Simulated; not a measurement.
# How long does r²SCAN take for Ga63SnAs64?

The system is a supercell of composition Ga63SnAs64 with a charge of +2 per cell. A run at the r²SCAN level (128 atoms, 1×1×1 shifted k mesh) needed 28 s, on one NVIDIA GB200 GPU and 8 threads of an Arm Neoverse V2. Every run below took under a minute.

Cell: 128 atoms, edges of 16.009 Å, angles of 60°, 22.67 Å³ per atom. Single point with forces, populations and analysis of states, computed with an electronic-structure code. Settings: plane waves to 500 eV with PAW; a 1×1×1 shifted k mesh; spin-polarised; symmetry off. r²SCAN took 28 s on one NVIDIA GB200 GPU and 8 threads of an Arm Neoverse V2. Result: no gap, largest force 0.068 eV/Å.

Starting cell: 128 atoms, edges of 16.009 Å, angles of 60°, 22.67 Å³ per atom. Its atoms' positions may differ from those above. Relaxation of the atoms, run with an electronic-structure code. Further output: populations. Settings: plane waves to 420 eV with PAW; a 1×1×1 shifted k mesh; spin-polarised; symmetry off. PBEsol took 15 s on one NVIDIA GB200 GPU and 8 threads of an Arm Neoverse V2. Result: no gap.

The r²SCAN run was launched with `dft run in.yaml --threads 8 --pin off --max-ram 118750MiB --runs-dir r --events-out ev --progress --plain --backend cuda --devices 0, --max-vram 170GiB`.

Each time is the wall time of a single run on a host shared with other jobs, which makes it rough. Other jobs may have used the GPU too. The program was a development build of December 2026, and later builds may differ in speed. With spin, its times can include a search for a lower state. The 1×1×1 mesh is coarse, and a denser one would cost more. Some runs may not have reached the lowest state. Results belong to these settings; their convergence is not shown here.
